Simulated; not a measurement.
# What PBE and r²SCAN cost for CrAs2

The system is a crystal of composition CrAs2. A relaxation of cell and atoms at the r²SCAN level (3 atoms, 6×6×6 k mesh) needed 58 s, on 1 thread of an Arm Neoverse V2. Every run below took under a minute.

Starting cell: 3 atoms, space group Fm-3m, edges of 3.990 Å, angles of 60°, 14.97 Å³ per atom. Relaxations of cell and atoms, computed with an electronic-structure code. Further output: populations. Settings: a 6×6×6 k mesh; spin-polarised.

| Method | Basis | Relaxed volume (Å³/atom) | Gap (eV) | Net moment (μB) | Wall time | Hardware |
| --- | --- | --- | --- | --- | --- | --- |
| PBE | PAW, 420 eV | 18.11 | none | 2.70 | 15 s | 1 thread, Intel Xeon Platinum 8488C (Sapphire Rapids) |
| r²SCAN | PAW, 500 eV | 18.92 | none | 3.50 | 58 s | 1 thread, Arm Neoverse V2 |

No ratio is drawn from the two times, since the runs differ in hardware and settings.

The r²SCAN run was launched with `dft run input.yaml --threads 1 --pin off --max-ram 3072MiB --backend cpu --events-out ev --progress --plain --runs-dir out`.

Times are wall-clock times, each measured once on a host shared with other jobs, which makes it rough. The program was a development build of December 2026, and later builds may differ in speed. Some runs may not have reached the lowest state. The results hold for the settings shown, and need not be converged.
